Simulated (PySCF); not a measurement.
# Timings for C10H12Br4: ωB97X-D and PBE0

C10H12Br4 (SMILES BrC12CC3(Br)CC(Br)(C1)CC(Br)(C2)C3) has 26 atoms, and is taken here as neutral and with spin multiplicity 1. An NMR calculation at the PBE0/pcSseg-1 level (394 basis functions) finished in 4.6 min in PySCF, on 1 thread of an Arm Neoverse V1. Every run below took under ten minutes.

Neighbour distances: C–Br 1.96 Å, C–C 1.53 Å, C–H 1.10 Å. NMR calculations, run with PySCF 2.14.0 (with in-house routines). Settings: pcSseg-1 (394 functions); density fitting. Each one ran with 1 thread of an Arm Neoverse V1.
- PBE0 (also field gradients): 4.6 min; mean C shielding 122.4 ppm, mean H shielding 28.82 ppm, HOMO–LUMO gap 6.38 eV
- ωB97X-D: 6.6 min; mean C shielding 123.7 ppm, mean H shielding 29.01 ppm, HOMO–LUMO gap 10.02 eV

No cost ratio is given, since the runs differ in settings.

Each time is the wall time of a single run on a host shared with other jobs, which makes it rough. Results belong to these settings; their convergence is not shown here.
